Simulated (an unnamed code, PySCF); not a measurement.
# What CCSD(T) cost for Si2NH7O

Si2NH7O (SMILES O[SiH2]N[SiH3]) has 11 atoms, and is taken here as neutral and with spin multiplicity 1. A run at the CCSD(T)/def2-TZVPP level (244 basis functions) needed 47 s in the unnamed code, on 4 threads of an Intel Xeon Platinum 8488C (Sapphire Rapids).

Neighbour distances include: Si–O 1.65 Å, Si–N 1.72 to 1.73 Å, Si–H 1.48 to 1.49 Å, O–H 0.96 Å. Single points, run with the unnamed code. Each one ran with 4 threads of an Intel Xeon Platinum 8488C (Sapphire Rapids).

| Method | Basis | Energy (hartree) | Correlation energy (hartree) | HOMO–LUMO gap (eV) | Dipole (D) | Wall time | Notes |
| --- | --- | --- | --- | --- | --- | --- | --- |
| LDA | def2-TZVPP (244 functions) | −709.98371 | – | 5.61 | – | 0.85 s |  |
| BLYP-D4 | def2-TZVPP (244 functions) | −713.31463 | – | 5.69 | – | 1.3 s |  |
| B97M-V | def2-TZVPP (244 functions) | −713.16416 | – | 6.31 | – | 3.9 s |  |
| r²SCAN-D4 | def2-TZVPP (244 functions) | −713.22425 | – | 6.49 | 1.21 | 2.5 s | also forces |
| HSE06-D4 | def2-TZVPP (244 functions) | −712.93578 | – | 7.14 | – | 1.9 s |  |
| PBE0-D4 | def2-TZVPP (244 functions) | −712.95621 | – | 7.91 | – | 1.7 s |  |
| r²SCANh-D4 | def2-TZVPP (244 functions) | −713.21458 | – | 7.26 | – | 2.7 s |  |
| B2PLYP | def2-TZVPP (244 functions) | −713.01184 | – | – | – | 3.0 s | 12 frozen orbitals |
| MP2 | def2-QZVPP (464 functions) | −712.22959 | −0.76011 | – | – | 13 s | 12 frozen orbitals |
| RPA@PBE | def2-TZVPP (244 functions) | −712.58839 | −1.20149 | – | – | 3.1 s | 12 frozen orbitals |
| CCSD(T) | def2-TZVPP (244 functions) | −712.21958 | −0.77573 | – | – | 47 s | 12 frozen orbitals |

With matching settings and hardware, B2PLYP/def2-TZVPP took about 2.3 times as long as BLYP-D4/def2-TZVPP, RPA@PBE/def2-TZVPP about 2.4 times and CCSD(T)/def2-TZVPP about 36 times. No ratio to BLYP-D4/def2-TZVPP is drawn for r²SCAN-D4/def2-TZVPP or MP2/def2-QZVPP, since the runs differ in settings.

Neighbour distances include: Si–O 1.65 Å, Si–N 1.72 to 1.73 Å, Si–H 1.48 to 1.49 Å, O–H 0.96 Å. Single point, run with PySCF 2.14.0. Settings: 6-311+G** (146 functions). G₀W₀@r2SCAN result: HOMO–LUMO gap 10.83 eV.

The GW gap is that between quasiparticle levels.

Another geometry was used too. Neighbour distances include: Si–O 1.67 Å, Si–N 1.74 Å, Si–H 1.49 to 1.50 Å, O–H 0.96 Å. NMR calculations, computed with PySCF 2.14.0 (with in-house routines). Settings: pcSseg-2 (256 functions); density fitting. Hardware for each run: 1 thread of an Intel Xeon Platinum 8488C (Sapphire Rapids).

| Method | Mean H shielding (ppm) | HOMO–LUMO gap (eV) |
| --- | --- | --- |
| PBE | 27.30 | 5.55 |
| B3LYP | 27.71 | 7.22 |

The CCSD(T)/def2-TZVPP run was launched with `dft run in.yaml --threads 4 --pin off --events-out ev --progress --plain --max-ram 10444MiB`.

Each time is the wall time of a single run on a shared host, where other jobs can slow it. The times of the unnamed code are those of a development build of December 2026. Unless noted, its times include a search for a lower state from other starts. Results belong to these settings; their convergence is not shown here.
